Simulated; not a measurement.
# Timings for C4H9AlO: r²SCAN, CCSD(T) and more

C4H9AlO (SMILES [AlH3-][O+]1CC=CC1) has 15 atoms, and is taken here as neutral and with spin multiplicity 1. A run at the CCSD(T)/def2-SVP level (133 basis functions) took 11 s, on 4 threads of an Arm Neoverse V2. Every run below took under a minute.

Neighbour distances include: Al–O 1.98 Å, C–O 1.45 Å, C–C 1.34 to 1.49 Å, Al–H 1.60 to 1.61 Å. Single points, run with an electronic-structure code. Each run used 4 threads of an Arm Neoverse V2.

| Method | Basis | Energy (hartree) | Correlation energy (hartree) | Wall time | Notes |
| --- | --- | --- | --- | --- | --- |
| MP2 | def2-TZVPP (323 functions) | −474.53877 | −0.98471 | 5.1 s | 10 frozen orbitals |
| CCSD(T) | def2-SVP (133 functions) | −474.10212 | −0.89201 | 11 s | 10 frozen orbitals |

No cost ratio is given, since the runs differ in settings.

Another geometry was used too. Neighbour distances include: Al–O 1.87 Å, C–O 1.43 Å, C–C 1.32 to 1.50 Å, Al–H 1.58 Å. Single point, computed with an electronic-structure code. Settings: def2-SVP (133 functions); no search from other starts. r²SCAN-D4 took 1.2 s on 4 threads of an Arm Neoverse V2. Result: energy −475.03282 hartree.

The CCSD(T)/def2-SVP run was launched with `dft run input.yaml --threads 4 --pin off --max-ram 7830MiB --events-out events.jsonl --progress --plain --runs-dir runs`.

Times are wall-clock times, each measured once on a host shared with other jobs, which makes it rough. The times of the program are those of a development build of December 2026. Unless noted, its times include a search for a lower state from other starts. Results belong to these settings; their convergence is not shown here.
